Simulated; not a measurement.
# SnSiNH9: results and run times by method

SnSiNH9 has 12 atoms, and is taken here as neutral and with spin multiplicity 1. A run at the CCSD(T)/def2-TZVPP level (249 basis functions) took 23 s, on 8 threads of an AMD EPYC 9R45 (Zen 5).

Neighbour distances: Sn–Si 2.55 Å, Sn–H 1.71 to 1.72 Å, Si–H 1.49 Å, N–H 1.01 Å. No bond of normal length joins SnSiH6 and NH3, which come within 2.97 Å. The geometry need not be a minimum. Single points, computed with an electronic-structure code. Settings: core potential. Each run used 8 threads of an AMD EPYC 9R45 (Zen 5).

| Method | Basis | Energy (hartree) | Correlation energy (hartree) | HOMO–LUMO gap (eV) | Wall time | Notes |
| --- | --- | --- | --- | --- | --- | --- |
| LDA | def2-TZVPP (249 functions) | −561.92633 | – | – | 0.35 s |  |
| PBE-D4 | def2-TZVPP (249 functions) | −563.73310 | – | – | 0.45 s |  |
| B97M-V | def2-TZVPP (249 functions) | −563.89194 | – | – | 1.6 s |  |
| r²SCAN-D4 | def2-TZVPP (249 functions) | −563.98624 | – | – | 0.80 s |  |
| B3LYP-D4 | def2-TZVPP (249 functions) | −564.08993 | – | – | 0.60 s |  |
| PBE0-D4 | def2-TZVPP (249 functions) | −563.78486 | – | 7.63 | 0.70 s |  |
| ωB97M-V | def2-TZVPP (249 functions) | −563.84460 | – | – | 1.6 s |  |
| PBE-QIDH | def2-TZVPP (249 functions) | −563.49146 | – | – | 1.2 s | 10 frozen orbitals |
| MP2 | def2-QZVPP (479 functions) | −562.95100 | −0.95266 | – | 4.0 s | 10 frozen orbitals |
| RPA@PBE | def2-TZVPP (249 functions) | −563.12856 | −1.19389 | – | 1.2 s | 10 frozen orbitals |
| CCSD(T) | def2-TZVPP (249 functions) | −562.76818 | −0.78348 | – | 23 s | 10 frozen orbitals |

With matching settings and hardware, PBE-QIDH/def2-TZVPP took about 0.78 times as long as B97M-V/def2-TZVPP, RPA@PBE/def2-TZVPP about 0.78 times and CCSD(T)/def2-TZVPP about 14 times. A ratio under one can come from fewer iterations or a quieter host. No ratio to B97M-V/def2-TZVPP is drawn for B3LYP-D4/def2-TZVPP, PBE0-D4/def2-TZVPP or MP2/def2-QZVPP, because of different settings or a very short run.

The CCSD(T)/def2-TZVPP run was launched with `dft run in.yaml --threads 8 --pin off --events-out ev --progress --plain --max-ram 19148MiB`.

Each time is the wall time of a single run on a host shared with other jobs, which makes it rough. The times of the program are those of a development build of December 2026. Unless noted, its times include a search for a lower state from other starts. The results hold for the settings shown, and need not be converged.
